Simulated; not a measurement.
# Cd2S5: results and run times by method

The system is a periodic cell of composition Cd2S5. A run at the r²SCAN level (7 atoms, 6×4×4 k mesh) took 70 s, on 1 thread of an Intel Xeon Platinum 8375C (Ice Lake). Every run below took under five minutes.

Cell: 7 atoms, space group P1, edges of 4.296, 6.613 and 8.604 Å, angles of 85.7°, 81.6° and 89.4°, 34.45 Å³ per atom. Single points with forces and stress, run with an electronic-structure code. Settings: no spin polarisation. Each one ran with 1 thread of an Intel Xeon Platinum 8375C (Ice Lake).
- PBE (plane waves to 420 eV with PAW; 4×2×2 mesh): 6.9 s; gap 2.17 eV, pressure 0.0 GPa, largest force 0.024 eV/Å
- r²SCAN (plane waves to 500 eV with PAW; 6×4×4 mesh): 70 s; gap 2.56 eV, pressure −1.0 GPa, largest force 0.238 eV/Å

No ratio is drawn from the two times, since the runs differ in settings.

The r²SCAN run was launched with `dft run input.yaml --threads 1 --pin off --max-ram 2560MiB --backend cpu --events-out ev --progress --plain --runs-dir out`.

Each time is the wall time of a single run on a host shared with other jobs, which makes it rough. The program was a development build of December 2026, and later builds may differ in speed. Gaps are read on the k mesh, which can miss the band edges. The results hold for the settings shown, and need not be converged.
